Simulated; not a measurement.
CrOCl at 2 levels of theory: results, times and hardware

The system is a crystal of composition CrOCl. A run at the r²SCAN level (6 atoms, 10×10×4 k mesh) took 1.9 min, on 1 thread of an Arm Neoverse V1. Every run below took under five minutes.

Starting cell: 6 atoms, space group P4/nmm, edges of 3.005, 3.005 and 9.341 Å, angles of 90°, 14.06 Å³ per atom. Relaxation of cell and atoms, computed with an electronic-structure code. Further output: populations. Settings: plane waves to 420 eV with PAW; a 6×6×2 k mesh; spin-polarised. PBE took 70 s on 1 thread of an Arm Neoverse V1. Result: relaxed volume 15.32 Å³/atom, no gap, net moment 5.71 μB.

Another cell: 6 atoms, space group P4/nmm, edges of 2.997, 2.997 and 10.585 Å, angles of 90°, 15.85 Å³ per atom. Single point with forces, stress and populations, run with an electronic-structure code. Settings: plane waves to 500 eV with PAW; a 10×10×4 k mesh; spin-polarised. r²SCAN took 1.9 min on 1 thread of an Arm Neoverse V1. Result: no gap, pressure −1.6 GPa, largest force 0.114 eV/Å, net moment 5.90 μB.

The r²SCAN run was launched with:
    dft run input.yaml --threads 1 --pin off --max-ram 2560MiB --backend cpu --events-out ev --progress --plain --runs-dir out

Times are wall-clock times, each measured once on a host shared with other jobs, which makes it rough. The program was a development build of December 2026, and later builds may differ in speed. With spin, its times can include a search for a lower state. Some runs may not have reached the lowest state. Results belong to these settings; their convergence is not shown here.
